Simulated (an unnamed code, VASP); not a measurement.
# MgSiSe3: results and run times by method

The system is a crystal of composition MgSiSe3. A relaxation of cell and atoms at the r²SCAN+rVV10 level (5 atoms, 6×6×6 k mesh) needed 8.0 min in VASP, with 1 MPI rank on an AMD EPYC (Zen 5).

Starting cell: 5 atoms, space group Pm-3m, edges of 4.803 Å, angles of 90°, 22.17 Å³ per atom. Relaxation of cell and atoms, computed with VASP 6.6.1. Settings: plane waves to 660 eV with PAW (Mg, Se, Si); a 6×6×6 k mesh; no spin polarisation. r²SCAN+rVV10 took 8.0 min with 1 MPI rank on an AMD EPYC (Zen 5). Result: relaxed volume 22.40 Å³/atom, no gap.

The time of r²SCAN+rVV10 includes a first relaxation with PBE, which took 61 s.

Starting cell: 5 atoms, space group Pm-3m, edges of 4.862 Å, angles of 90°, 22.98 Å³ per atom. Relaxation of cell and atoms, run with the unnamed code. Settings: plane waves to 420 eV with PAW; an 8×8×8 k mesh; no spin polarisation; PBE. Result: relaxed volume 22.96 Å³/atom, no gap.

Each step of the r²SCAN+rVV10 run was launched with `mpirun -np 1 vasp_std > vasp.out`.

Each time is the wall time of a single run on a shared host, where other jobs can slow it. The unnamed code was a development build of December 2026. The results hold for the settings shown, and need not be converged.
